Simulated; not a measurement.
# The cost of calculations on C2H7B5

C2H7B5 has 14 atoms, and is taken here as neutral and with spin multiplicity 1. A run at the CCSD(T)/def2-SVP level (133 basis functions) took 14 s, on 4 threads of an Arm Neoverse V2, building on an earlier run. Every run below took under a minute.

Neighbour distances: B–C 1.56 to 1.71 Å, B–B 1.66 to 1.83 Å, C–H 1.10 Å, B–H 1.20 Å. Single points, computed with an electronic-structure code. Settings: no search from other starts; started from an earlier run. Each run used 4 threads of an Arm Neoverse V2.

| Method | Basis | Energy (hartree) | Correlation energy (hartree) | HOMO–LUMO gap (eV) | Dipole (D) | Wall time | Notes |
| --- | --- | --- | --- | --- | --- | --- | --- |
| PBE-D4 | def2-TZVP (259 functions) | −204.48853 | – | 6.85 | 1.37 | 3.8 s | also forces |
| revPBE-D4 | def2-TZVP (259 functions) | −204.77888 | – | 6.89 | – | 3.1 s |  |
| r²SCAN-D4 | def2-TZVP (259 functions) | −204.66583 | – | 7.36 | – | 6.0 s |  |
| HF | def2-TZVP (259 functions) | −203.30472 | – | 13.18 | – | 2.2 s |  |
| B3LYP-D4 | def2-TZVP (259 functions) | −204.81737 | – | 8.42 | – | 4.4 s |  |
| PBE0-D4 | def2-TZVP (259 functions) | −204.53857 | – | 8.86 | – | 4.9 s |  |
| MP2 | def2-TZVP (259 functions) | −204.16641 | −0.86169 | – | – | 4.2 s | 7 frozen orbitals |
| CCSD(T) | def2-SVP (133 functions) | −203.91436 | −0.81481 | – | – | 14 s | 7 frozen orbitals |

No ratio to PBE-D4/def2-TZVP is drawn for the higher levels, since the runs differ in settings.

The CCSD(T)/def2-SVP run was launched with `dft run in.yaml --threads 4 --pin off --events-out ev --progress --plain --max-ram 4787MiB`.

Times are wall-clock times, each measured once on a host shared with other jobs, which makes it rough. The program was a development build of December 2026, and later builds may differ in speed. The results hold for the settings shown, and need not be converged.
